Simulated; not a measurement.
# How long does HSE06 take for Ga16N15F?

The system is a supercell of composition Ga16N15F. A run at the HSE06 level (32 atoms, 1×1×1 shifted k mesh) took 17 s, on 8 threads of an Intel Xeon 6975P-C (Granite Rapids), building on an earlier run. Every run below took under a minute.

Cell: 32 atoms, edges of 6.437, 6.437 and 10.487 Å, angles of 90°, 90° and 120°, 11.76 Å³ per atom. Single points with forces, computed with an electronic-structure code. Settings: a 1×1×1 shifted k mesh; no spin polarisation. Hardware for each run: 8 threads of an Intel Xeon 6975P-C (Granite Rapids).

| Method | Basis | Gap (eV) | Largest force (eV/Å) | Wall time | Notes |
| --- | --- | --- | --- | --- | --- |
| LDA | PAW (an earlier set), 420 eV | 2.24 | 0.318 | 2.0 s |  |
| PBE | PAW (an earlier set), 550 eV | 2.29 | 0.011 | 2.7 s |  |
| r²SCAN | PAW (an earlier set), 500 eV | 2.62 | 0.248 | 3.9 s |  |
| HSE06 | PAW (an earlier set), 420 eV | 3.38 | 0.315 | 17 s | started from an earlier run; also populations and analysis of states |

No ratio to PBE is drawn for r²SCAN or HSE06, since the runs differ in settings. The gap is 1.14 eV wider with HSE06 than with LDA. At one k point in this cell, the results of HSE06 may be off.

The HSE06 run was launched with `dft run input.yaml --threads 8 --pin off --max-ram 19783MiB --backend cpu --events-out ev --progress --plain --runs-dir out`.

Times are wall-clock times, each measured once on a shared host, where other jobs can slow it. The times of the program are those of a development build of December 2026. Gaps lie between the cell's highest filled and lowest empty level on the k mesh. The 1×1×1 mesh is coarse, and a denser one would cost more. The results hold for the settings shown, and need not be converged.
